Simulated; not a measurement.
# Y2TeBr2: results and run times by method

The system is a crystal of composition Y2TeBr2. A run at the r²SCAN level (5 atoms, 12×12×12 k mesh) took 2.3 min, on 1 thread of an Intel Xeon at 2.7 GHz. Every run below took under ten minutes.

Cell: 5 atoms, space group R-3m, edges of 11.188 Å, angles of 21.7°, 33.48 Å³ per atom. Single points with forces and stress, run with an electronic-structure code. Settings: a 12×12×12 k mesh; no spin polarisation. Hardware for each run: 1 thread of an Intel Xeon at 2.7 GHz.

| Method | Basis | Gap (eV) | Pressure (GPa) | Largest force (eV/Å) | Wall time | Notes |
| --- | --- | --- | --- | --- | --- | --- |
| PBE | PAW, 420 eV | none | 0.0 | 0.001 | 4.9 min | also bands on a path, DOS, Bader charges, populations and fields on a grid |
| r²SCAN | PAW, 500 eV | none | −0.4 | 0.033 | 2.3 min |  |

No cost ratio is given, since the runs differ in settings.

The r²SCAN run was launched with `dft run input.yaml --threads 1 --pin off --max-ram 2560MiB --backend cpu --events-out ev --progress --plain --runs-dir out`.

Each time is the wall time of a single run on a shared host, where other jobs can slow it. The times of the program are those of a development build of December 2026. Results belong to these settings; their convergence is not shown here.
